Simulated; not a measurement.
# Timings for CH4AgSSi: HF and r²SCAN

CH4AgSSi has 8 atoms, and is taken here as neutral and with spin multiplicity 2. A run at the r²SCAN-D4/def2-SVP level (101 basis functions) took 1.2 s, on 2 threads of an AMD EPYC 9B45 (Zen 5). Every run below took under a minute.

Neighbour distances: Si–S 1.98 Å, Si–C 1.89 Å, Si–H 1.46 Å, C–H 1.09 Å. No bond of normal length joins CH4SSi and Ag, which come within 15.83 Å. Single points, run with an electronic-structure code. Settings: unrestricted. Each run used 2 threads of an AMD EPYC 9B45 (Zen 5).

| Method | Basis | Energy (hartree) | Wall time | Notes |
| --- | --- | --- | --- | --- |
| r²SCAN-D4 | def2-SVP (101 functions) | −874.86896 | 1.2 s | no search from other starts; core potential |
| HF | STO-3G (54 functions) | −5865.03116 | 20 s |  |

No cost ratio is given, since the runs differ in settings. ⟨S²⟩ of the unrestricted determinant reaches 1.28, against 0.75 for a pure spin state.

The r²SCAN-D4/def2-SVP run was launched with `dft run input.yaml --threads 2 --pin off --max-ram 4350MiB --events-out events.jsonl --progress --plain --runs-dir runs`.

Each time is the wall time of a single run on a shared host, where other jobs can slow it. The program was a development build of December 2026, and later builds may differ in speed. Unless noted, its times include a search for a lower state from other starts. The results hold for the settings shown, and need not be converged.
